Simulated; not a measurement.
# Timings for H2S2O2: PBE, B3LYP and more

H2S2O2 has 6 atoms, and is taken here as neutral and with spin multiplicity 1. A run at the B3LYP-D4/def2-TZVPP level (174 basis functions) needed 4.7 s, on 2 threads of an Arm Neoverse N1. Every run below took under a minute.

Neighbour distances: S–O 1.59 to 1.61 Å, O–H 0.96 Å. No bond of normal length joins H2O and S2O, which come within 2.86 Å. Single points, computed with an electronic-structure code. Settings: def2-TZVPP (174 functions). Each one ran with 2 threads of an Arm Neoverse N1.
- PBE-D4: 4.2 s; energy −947.53622 hartree
- r²SCAN-D4: 8.5 s; energy −947.88443 hartree
- B3LYP-D4: 4.7 s; energy −948.05422 hartree
- PBE0-D4: 4.8 s; energy −947.56854 hartree, HOMO–LUMO gap 2.43 eV
- ωB97M-V: 17 s; energy −947.91305 hartree

With matching settings and hardware, r²SCAN-D4 took about 2.0 times as long as PBE-D4, and ωB97M-V about 3.9 times.

The B3LYP-D4 run was launched with `dft run in.yaml --threads 2 --pin off --events-out ev --progress --plain --max-ram 4352MiB`.

Times are wall-clock times, each measured once on a shared host, where other jobs can slow it. The times of the program are those of a development build of December 2026. Unless noted, its times include a search for a lower state from other starts. The results hold for the settings shown, and need not be converged.
